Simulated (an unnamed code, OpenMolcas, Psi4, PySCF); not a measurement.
# C3H6O at 15 levels of theory: results, times and hardware

C3H6O has 10 atoms, and is taken here with a charge of +1 and with spin multiplicity 2. A run at the CCSD(T)/cc-pVDZ level (86 basis functions) finished in 1.9 min in the unnamed code, on 1 thread of an Arm Neoverse V1.

Neighbour distances: C–O 1.42 Å, C–C 1.33 to 1.49 Å, O–H 0.96 Å, C–H 1.08 to 1.10 Å. Single points, run with the unnamed code. Settings: cc-pVDZ (86 functions); unrestricted. Hardware for each run: 1 thread of an Arm Neoverse V1.

| Method | Energy (hartree) | Correlation energy (hartree) | Wall time | Notes |
| --- | --- | --- | --- | --- |
| BLYP | −192.69665 | – | 14 s |  |
| PBE | −192.53034 | – | 15 s |  |
| r²SCAN | −192.65970 | – | 30 s |  |
| HF | −191.61402 | – | 5.7 s |  |
| B3LYP | −192.76813 | – | 13 s |  |
| HSE06 | −192.53040 | – | 16 s |  |
| PBE0 | −192.54014 | – | 15 s |  |
| PBE-QIDH | −192.44924 | – | 19 s | 4 frozen orbitals |
| MP2 | −192.15734 | −0.54332 | 6.3 s | 4 frozen orbitals |
| RPA@PBE | −192.51246 | −0.96394 | 27 s | 4 frozen orbitals |
| CCSD(T) | −192.22723 | −0.61321 | 1.9 min | 4 frozen orbitals |

No ratio to PBE is drawn for the higher levels, because of different settings or searches for a lower state. MP2 gives 89 % of the correlation energy of CCSD(T). The T1 diagnostic reaches 0.064, so coupled cluster is less dependable here than usual.

The geometry is the same as above. Single points, run with Psi4 1.11. Settings: cc-pVDZ (86 functions); unrestricted.

| Method | Energy (hartree) | Correlation energy (hartree) | Hardware | Notes |
| --- | --- | --- | --- | --- |
| PBE | −192.53034 | – | 1 thread, Intel Xeon Platinum 8259CL (Cascade Lake) | also forces |
| r²SCAN | −192.65971 | – | 1 thread, Intel Xeon 6975P-C (Granite Rapids) |  |
| HF | −191.61402 | – | 1 thread, AMD EPYC 7R43 (Zen 3) | also forces |
| PBE0 | −192.54014 | – | 1 thread, Intel Xeon 6975P-C (Granite Rapids) | also forces |
| DSD-PBEP86 | −192.34651 | – | 1 thread, AMD EPYC 7R43 (Zen 3) | 4 frozen orbitals; density fitting for correlation |
| MP2 | −192.15734 | −0.54332 | 1 thread, AMD EPYC 7R43 (Zen 3) | 4 frozen orbitals |
| MP3 | −192.19697 | −0.58294 | 1 thread, AMD EPYC 7R43 (Zen 3) | 4 frozen orbitals |
| CCSD | −192.20963 | −0.59561 | 1 thread, AMD EPYC 7R43 (Zen 3) | 4 frozen orbitals |

MP2 gives 91 % of the correlation energy of CCSD. The T1 diagnostic reaches 0.090, so coupled cluster is less dependable here than usual.

The geometry is the same as above. Single points, computed with PySCF 2.14.0. Settings: cc-pVDZ (86 functions); unrestricted. Each run used 1 thread of an Arm Neoverse V1.

| Method | Energy (hartree) | Correlation energy (hartree) | Notes |
| --- | --- | --- | --- |
| PBE | −192.53034 | – |  |
| r²SCAN | −192.65970 | – |  |
| PBE0 | −192.54014 | – |  |
| B2PLYP | −192.55366 | – | 4 frozen orbitals |
| CCSD(T) | −192.22723 | −0.61321 | 4 frozen orbitals |

The T1 diagnostic reaches 0.064, so coupled cluster is less dependable here than usual.

The geometry is the same as above. Single points, run with OpenMolcas 26.06. Settings: cc-pVDZ (86 functions). Hardware for each run: 1 thread of an Arm Neoverse V2.

| Method | Energy (hartree) | Notes |
| --- | --- | --- |
| PBE | −192.53034 | unrestricted |
| r²SCAN | −192.65969 | unrestricted |
| HF | −191.61402 | unrestricted |
| PBE0 | −192.54014 | unrestricted |
| CCSD(T) | −192.22737 | 4 frozen orbitals; restricted open-shell |

The CCSD(T) (unnamed code) run was launched with `dft run input.yaml --threads 1 --pin off --max-ram 3480MiB --events-out events.jsonl --progress --plain --runs-dir runs`.

Times are wall-clock times, each measured once on a host shared with other jobs, which makes it rough. The unnamed code was a development build of December 2026, and later builds may differ in speed. Unless noted, its times include a search for a lower state from other starts. The results hold for the settings shown, and need not be converged.
